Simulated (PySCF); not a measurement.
# C3H8P at 2 levels of theory: results, times and hardware

C3H8P (SMILES CC[P-]C) has 12 atoms, and is taken here with a charge of −1 and with spin multiplicity 1. An NMR calculation at the B97-2/pcSseg-2 level (263 basis functions) took 27 s in PySCF, on 1 thread of an Intel Xeon Platinum 8488C (Sapphire Rapids). Every run below took under a minute.

Neighbour distances: C–P 1.86 to 1.88 Å, C–C 1.52 Å, C–H 1.09 to 1.10 Å. Single point, computed with PySCF 2.14.0. Settings: 6-31G* (76 functions). G₀W₀@PBE0 took 13 s on 1 thread of an Arm Neoverse V1. Result: HOMO–LUMO gap 8.97 eV.

The GW gap is that between quasiparticle levels.

Another geometry was used too. Neighbour distances: C–P 1.89 Å, C–C 1.53 Å, C–H 1.10 to 1.11 Å. NMR calculation, computed with PySCF 2.14.0 (with in-house routines). Settings: pcSseg-2 (263 functions); density fitting. B97-2 took 27 s on 1 thread of an Intel Xeon Platinum 8488C (Sapphire Rapids). Result: mean C shielding 158.1 ppm, mean H shielding 29.79 ppm, HOMO–LUMO gap 3.03 eV.

The G₀W₀@PBE0/6-31G* run was launched with `OMP_NUM_THREADS=1 python run.py`.

Each time is the wall time of a single run on a shared host, where other jobs can slow it. Results belong to these settings; their convergence is not shown here.
